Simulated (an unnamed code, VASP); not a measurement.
# Si12C11 at 2 levels of theory: results, times and hardware

The system is a slab of composition Si12C11. A relaxation of the atoms at the r²SCAN level (23 atoms, 7×6×1 k mesh) took 6.4 min in the unnamed code, on 2 threads of an Intel Xeon 6975P-C (Granite Rapids).

Starting cell: 23 atoms, edges of 4.356, 5.335 and 25.715 Å, angles of 90°, 90° and 114.1°. Relaxation of the atoms, run with the unnamed code. Settings: plane waves to 500 eV with PAW; a 7×6×1 k mesh; no spin polarisation. r²SCAN took 6.4 min on 2 threads of an Intel Xeon 6975P-C (Granite Rapids). Result: gap 0.89 eV.

Another structure of this composition: 23 atoms, edges of 4.348, 5.325 and 30.695 Å, angles of 90°, 90° and 114.1°. Single point with forces and stress, run with VASP 6.6.1. Settings: plane waves to 520 eV with PAW (C, Si); a 15×12×1 k mesh; no spin polarisation; PBE with 1 MPI rank on an AMD EPYC (Zen 5). Result: gap 0.16 eV, largest force 2.249 eV/Å.

The forces show that the atoms are well away from equilibrium.

The r²SCAN run was launched with `dft run input.yaml --threads 2 --pin off --max-ram 5120MiB --backend cpu --events-out ev --progress --plain --runs-dir out`.

Times are wall-clock times, each measured once on a host shared with other jobs, which makes it rough. The unnamed code was a development build of December 2026, and later builds may differ in speed. Gaps lie between the cell's highest filled and lowest empty level on the k mesh. The results hold for the settings shown, and need not be converged.
